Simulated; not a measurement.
# How long does CCSD(T) take for C4H3ClN2S?

C4H3ClN2S (SMILES C=Cc1nsc(Cl)n1) has 11 atoms, and is taken here as neutral and with spin multiplicity 1. A run at the CCSD(T)/def2-SVP level (135 basis functions) finished in 19 s, on 4 threads of an Arm Neoverse V2. Every run below took under a minute.

Neighbour distances include: C–Cl 1.71 Å, N–S 1.66 Å, C–S 1.75 Å, C–N 1.29 to 1.38 Å. Single points, run with an electronic-structure code. Each run used 4 threads of an Arm Neoverse V2.

| Method | Basis | Energy (hartree) | Correlation energy (hartree) | Wall time | Notes |
| --- | --- | --- | --- | --- | --- |
| MP2 | def2-TZVPP (312 functions) | −1120.60900 | −1.38228 | 7.8 s | 16 frozen orbitals |
| CCSD(T) | def2-SVP (135 functions) | −1119.81749 | −1.19667 | 19 s | 16 frozen orbitals |

No ratio is drawn from the two times, since the runs differ in settings.

Another geometry was used too. Neighbour distances include: C–Cl 1.68 Å, N–S 1.62 Å, C–S 1.76 Å, C–N 1.29 to 1.36 Å. Single point, run with an electronic-structure code. Settings: def2-SVP (135 functions); no search from other starts. r²SCAN-D4 took 1.8 s on 4 threads of an Arm Neoverse V2. Result: energy −1121.42886 hartree.

The CCSD(T)/def2-SVP run was launched with `dft run input.yaml --threads 4 --pin off --max-ram 7830MiB --events-out events.jsonl --progress --plain --runs-dir runs`.

Each time is the wall time of a single run on a shared host, where other jobs can slow it. The program was a development build of December 2026, and later builds may differ in speed. Unless noted, its times include a search for a lower state from other starts. The results hold for the settings shown, and need not be converged.
